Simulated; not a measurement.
# Timings for CH2S2: B97M-V and PBE0

CH2S2 (SMILES S=CS) has 5 atoms, and is taken here as neutral and with spin multiplicity 3, which need not be its ground state. A run at the PBE0/def2-TZVPD level (147 basis functions) needed 5.1 s, on 2 threads of an Arm Neoverse V1.

Neighbour distances: C–S 1.61 to 1.72 Å, S–H 1.35 Å, C–H 1.09 Å. Single point, run with an electronic-structure code. Settings: def2-TZVPD (147 functions); unrestricted. PBE0 took 5.1 s on 2 threads of an Arm Neoverse V1. Result: energy −835.30639 hartree.

Neighbour distances: C–S 1.61 to 1.72 Å, S–H 1.35 Å, C–H 1.09 Å. Single point with forces, computed with an electronic-structure code. Settings: aug-cc-pVDZ (95 functions); unrestricted. B97M-V took 14 s on 2 threads of an Arm Neoverse V1. Result: energy −835.39708 hartree, dipole 0.04 D.

The PBE0/def2-TZVPD run was launched with `dft run input.yaml --threads 2 --pin off --max-ram 4350MiB --events-out events.jsonl --progress --plain --runs-dir runs`.

Each time is the wall time of a single run on a shared host, where other jobs can slow it. The program was a development build of December 2026, and later builds may differ in speed. Unless noted, its times include a search for a lower state from other starts. The results hold for the settings shown, and need not be converged.
